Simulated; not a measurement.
# Timings for C2H5BSi: PBE, CCSD(T) and more

C2H5BSi (SMILES [SiH3]B1C=C1) has 9 atoms, and is taken here as neutral and with spin multiplicity 1. A run at the CCSD(T)/def2-TZVPP level (205 basis functions) finished in 54 s, on 2 threads of an Intel Xeon Platinum 8259CL (Cascade Lake). Every run below took under a minute.

Neighbour distances include: B–Si 1.98 Å, C–C 1.34 Å, B–C 1.47 Å, Si–H 1.49 Å. Single points, computed with an electronic-structure code. Settings: def2-TZVPP (205 functions). Each run used 2 threads of an Intel Xeon Platinum 8259CL (Cascade Lake).
- PBE-D4: 2.1 s; energy −393.23596 hartree
- r²SCAN-D4: 3.6 s; energy −393.44107 hartree
- B3LYP-D4: 3.0 s; energy −393.57616 hartree
- PBE0-D4: 3.1 s; energy −393.28239 hartree, HOMO–LUMO gap 7.48 eV
- ωB97M-V: 9.5 s; energy −393.45943 hartree
- CCSD(T) (8 frozen orbitals): 54 s; energy −392.83809 hartree, correlation energy −0.58969 hartree

With matching settings and hardware, r²SCAN-D4 took about 1.7 times as long as PBE-D4, ωB97M-V about 4.5 times and CCSD(T) about 25 times.

The CCSD(T) run was launched with `dft run in.yaml --threads 2 --pin off --events-out ev --progress --plain --max-ram 4352MiB`.

Times are wall-clock times, each measured once on a shared host, where other jobs can slow it. The times of the program are those of a development build of December 2026. Unless noted, its times include a search for a lower state from other starts. Results belong to these settings; their convergence is not shown here.
